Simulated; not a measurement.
# The cost of calculations on CH5ClGeOSi

CH5ClGeOSi (SMILES ClC1O[SiH]1[GeH3]) has 10 atoms, and is taken here as neutral and with spin multiplicity 1. A run at the CCSD(T)/def2-TZVPP level (264 basis functions) took 4.8 min, on 4 threads of an Arm Neoverse V2.

Neighbour distances include: Ge–Si 2.37 Å, C–Cl 1.76 Å, Si–O 1.69 Å, Si–C 1.82 Å. Single points, computed with an electronic-structure code. Each one ran with 4 threads of an Arm Neoverse V2.

| Method | Basis | Energy (hartree) | Correlation energy (hartree) | HOMO–LUMO gap (eV) | Dipole (D) | Wall time | Notes |
| --- | --- | --- | --- | --- | --- | --- | --- |
| LDA | def2-TZVPP (264 functions) | −2936.37145 | – | 4.01 | – | 1.6 s |  |
| revPBE-D4 | def2-TZVPP (264 functions) | −2942.77357 | – | 4.07 | – | 2.5 s |  |
| B97M-V | def2-TZVPP (264 functions) | −2942.48557 | – | 4.44 | – | 12 s |  |
| r²SCAN-D4 | def2-TZVPP (264 functions) | −2942.96466 | – | 4.44 | 2.90 | 6.0 s | also forces |
| HSE06-D4 | def2-TZVPP (264 functions) | −2942.41123 | – | 5.27 | – | 4.7 s |  |
| PBE0-D4 | def2-TZVPP (264 functions) | −2942.43109 | – | 6.04 | – | 4.4 s |  |
| ωB97X-V | def2-TZVPP (264 functions) | −2942.74481 | – | 10.35 | – | 10 s |  |
| B2PLYP | def2-TZVPP (264 functions) | −2942.37872 | – | – | – | 7.5 s | 21 frozen orbitals |
| MP2 | def2-QZVPP (493 functions) | −2940.84200 | −1.29068 | – | – | 28 s | 21 frozen orbitals |
| RPA@PBE | def2-TZVPP (264 functions) | −2940.97427 | −1.57740 | – | – | 6.0 s | 21 frozen orbitals |
| CCSD(T) | def2-TZVPP (264 functions) | −2940.53602 | −1.05422 | – | – | 4.8 min | 21 frozen orbitals |

At the same numerical settings on the same kind of machine, B2PLYP/def2-TZVPP took about 4.8 times as long as LDA/def2-TZVPP, RPA@PBE/def2-TZVPP about 3.9 times and CCSD(T)/def2-TZVPP about 190 times. No ratio to LDA/def2-TZVPP is drawn for r²SCAN-D4/def2-TZVPP or MP2/def2-QZVPP, since the runs differ in settings.

The CCSD(T)/def2-TZVPP run was launched with `dft run in.yaml --threads 4 --pin off --events-out ev --progress --plain --max-ram 10444MiB`.

Each time is the wall time of a single run on a shared host, where other jobs can slow it. The times of the program are those of a development build of December 2026. Unless noted, its times include a search for a lower state from other starts. Results belong to these settings; their convergence is not shown here.
